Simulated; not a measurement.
Timings for CH5BCaGe: HF and r²SCAN

CH5BCaGe has 9 atoms, and is taken here as neutral and with spin multiplicity 1. A run at the r²SCAN-D4/def2-SVP level (109 basis functions) needed 2.1 s, on 2 threads of an Intel Xeon at 2.7 GHz.

Neighbour distances include: Ca–Ge 2.75 Å, Ge–C 1.91 Å, Ca–C 2.43 Å, Ca–B 2.38 Å. Single points, run with an electronic-structure code. Hardware for each run: 2 threads of an Intel Xeon at 2.7 GHz.

Method     Basis                     Energy (hartree)  Wall time  Notes
r²SCAN-D4  def2-SVP (109 functions)  −2819.97695       2.1 s      no search from other starts
HF         STO-3G (46 functions)     −2786.24017       0.34 s

No cost ratio is given, since the runs differ in settings.

The r²SCAN-D4/def2-SVP run was launched with:
    dft run input.yaml --threads 2 --pin off --max-ram 4350MiB --events-out events.jsonl --progress --plain --runs-dir runs

Times are wall-clock times, each measured once on a shared host, where other jobs can slow it. The times of the program are those of a development build of December 2026. Unless noted, its times include a search for a lower state from other starts. Results belong to these settings; their convergence is not shown here.
